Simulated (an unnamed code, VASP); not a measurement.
# Timings for BO3I: PBE and r²SCAN

The system is a crystal of composition BO3I. A run at the r²SCAN level (10 atoms, 7×7×7 k mesh) needed 20 min in VASP, with 1 MPI rank on an Intel Xeon (Emerald Rapids).

Starting cell: 10 atoms, space group R-3c, edges of 5.437, 5.437 and 6.752 Å, angles of 66.3°, 90° and 60°, 15.30 Å³ per atom. Relaxation of the atoms, run with the unnamed code. Further output: DOS, Bader charges, populations and fields on a grid. Settings: plane waves to 420 eV with PAW; a 5×5×5 k mesh; no spin polarisation; started from an earlier run; PBE. Result: no gap.

Another cell: 10 atoms, space group R-3c, edges of 5.525, 5.525 and 6.861 Å, angles of 66.3°, 90° and 60°, 16.06 Å³ per atom. Single point with forces and stress, run with VASP 6.6.1. Settings: plane waves to 660 eV with PAW (B, I, O); a 7×7×7 k mesh; no spin polarisation. r²SCAN took 20 min with 1 MPI rank on an Intel Xeon (Emerald Rapids). Result: no gap, pressure −19.6 GPa, largest force 3.414 eV/Å.

The forces show that the atoms are well away from equilibrium. The time of r²SCAN includes a first step with PBE, which took 7.1 min.

Each step of the r²SCAN run was launched with `mpirun -np 1 vasp_std > vasp.out`.

Times are wall-clock times, each measured once on a shared host, where other jobs can slow it. The unnamed code was a development build of December 2026. Results belong to these settings; their convergence is not shown here.
